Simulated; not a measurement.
# Timings for CH7FSi: PBE, CCSD(T) and more

CH7FSi (SMILES CF.[SiH4]) has 10 atoms, and is taken here as neutral and with spin multiplicity 1. A run at the CCSD(T)/def2-TZVPPD level (244 basis functions) needed 56 s, on 4 threads of an Arm Neoverse V2. Every run below took under a minute.

Neighbour distances: C–F 1.38 Å, Si–H 1.48 to 1.49 Å, C–H 1.09 Å. No bond of normal length joins SiH4 and CH3F, which come within 2.94 Å. Single points, run with an electronic-structure code. Each one ran with 4 threads of an Arm Neoverse V2.

| Method | Basis | Energy (hartree) | Correlation energy (hartree) | HOMO–LUMO gap (eV) | Wall time | Notes |
| --- | --- | --- | --- | --- | --- | --- |
| BLYP-D4 | def2-TZVPPD (244 functions) | −431.65698 | – | – | 1.5 s |  |
| PBE-D4 | def2-TZVPPD (244 functions) | −431.37650 | – | – | 1.2 s |  |
| B97M-V | def2-TZVPPD (244 functions) | −431.57852 | – | – | 5.5 s |  |
| r²SCAN-D4 | def2-TZVPPD (244 functions) | −431.59097 | – | – | 2.6 s |  |
| HF | STO-3G (26 functions) | −425.07723 | – | – | 0.10 s |  |
| B3LYP-D4 | def2-TZVPPD (244 functions) | −431.73352 | – | – | 1.7 s |  |
| HSE06-D4 | def2-TZVPPD (244 functions) | −431.40322 | – | – | 1.7 s |  |
| PBE0-D4 | def2-TZVPPD (244 functions) | −431.41749 | – | 9.77 | 1.8 s |  |
| B2PLYP | def2-TZVPPD (244 functions) | −431.47307 | – | – | 3.1 s | 7 frozen orbitals |
| MP2 | def2-QZVPPD (436 functions) | −431.00140 | −0.62490 | – | 10 s | 7 frozen orbitals |
| CCSD(T) | def2-TZVPPD (244 functions) | −431.00698 | −0.64565 | – | 56 s | 7 frozen orbitals |

With matching settings and hardware, PBE0-D4/def2-TZVPPD took about 1.4 times as long as PBE-D4/def2-TZVPPD, B2PLYP/def2-TZVPPD about 2.5 times and CCSD(T)/def2-TZVPPD about 44 times. No ratio to PBE-D4/def2-TZVPPD is drawn for MP2/def2-QZVPPD, since the runs differ in settings.

The CCSD(T)/def2-TZVPPD run was launched with `dft run in.yaml --threads 4 --pin off --events-out ev --progress --plain --max-ram 9574MiB`.

Each time is the wall time of a single run on a host shared with other jobs, which makes it rough. The times of the program are those of a development build of December 2026. Unless noted, its times include a search for a lower state from other starts. Results belong to these settings; their convergence is not shown here.
